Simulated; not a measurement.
What PBE and r²SCAN cost for BaFe2P2

The system is a crystal of composition BaFe2P2. A relaxation of cell and atoms at the r²SCAN level (5 atoms, 14×14×14 k mesh) took 9.5 min, on 1 thread of an Arm Neoverse V1. Every run below took under ten minutes.

Starting cell: 5 atoms, space group I4/mmm, edges of 6.723 Å, angles of 147°, 147° and 47.3°, 17.93 Å³ per atom. Relaxation of cell and atoms, computed with an electronic-structure code. Settings: plane waves to 500 eV with PAW; a 14×14×14 k mesh; no spin polarisation. r²SCAN took 9.5 min on 1 thread of an Arm Neoverse V1. Result: relaxed volume 17.73 Å³/atom, no gap.

Starting cell: 5 atoms, space group I4/mmm, edges of 6.747 Å, angles of 147.3°, 147.3° and 46.9°, 17.82 Å³ per atom. Relaxation of cell and atoms, run with an electronic-structure code. Settings: plane waves to 420 eV with PAW; a 6×6×6 k mesh; no spin polarisation. PBE took 27 s on 1 thread of an Arm Neoverse V1. Result: relaxed volume 17.93 Å³/atom, no gap.

The r²SCAN run was launched with:
    dft run input.yaml --threads 1 --pin off --max-ram 2560MiB --backend cpu --events-out ev --progress --plain --runs-dir out

Each time is the wall time of a single run on a host shared with other jobs, which makes it rough. The program was a development build of December 2026, and later builds may differ in speed. Results belong to these settings; their convergence is not shown here.
